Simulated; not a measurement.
# Timings for CH5AlBF: PBE, CCSD(T) and more

CH5AlBF has 9 atoms, and is taken here as neutral and with spin multiplicity 1. A run at the CCSD(T)/def2-TZVPP level (205 basis functions) needed 68 s, on 2 threads of an Arm Neoverse V2. Every run below took under five minutes.

Neighbour distances: Al–F 1.65 Å, Al–B 2.10 Å, C–H 1.09 to 1.14 Å, B–H 1.20 Å. No bond of normal length joins AlBHF and CH4, which come within 1.67 Å. Single points, computed with an electronic-structure code. Settings: def2-TZVPP (205 functions). Hardware for each run: 2 threads of an Arm Neoverse V2.

| Method | Energy (hartree) | Correlation energy (hartree) | HOMO–LUMO gap (eV) | Wall time | Notes |
| --- | --- | --- | --- | --- | --- |
| PBE-D4 | −407.92169 | – | – | 2.1 s |  |
| r²SCAN-D4 | −408.13558 | – | – | 4.2 s |  |
| B3LYP-D4 | −408.29482 | – | – | 2.7 s |  |
| PBE0-D4 | −407.95032 | – | 3.14 | 2.7 s |  |
| ωB97M-V | −408.15707 | – | – | 10 s |  |
| CCSD(T) | −407.50635 | −0.68927 | – | 68 s | 8 frozen orbitals |

With matching settings and hardware, r²SCAN-D4 took about 2.0 times as long as PBE-D4, ωB97M-V about 4.9 times and CCSD(T) about 33 times.

The CCSD(T) run was launched with `dft run in.yaml --threads 2 --pin off --events-out ev --progress --plain --max-ram 4352MiB`.

Times are wall-clock times, each measured once on a host shared with other jobs, which makes it rough. The times of the program are those of a development build of December 2026. Unless noted, its times include a search for a lower state from other starts. The results hold for the settings shown, and need not be converged.
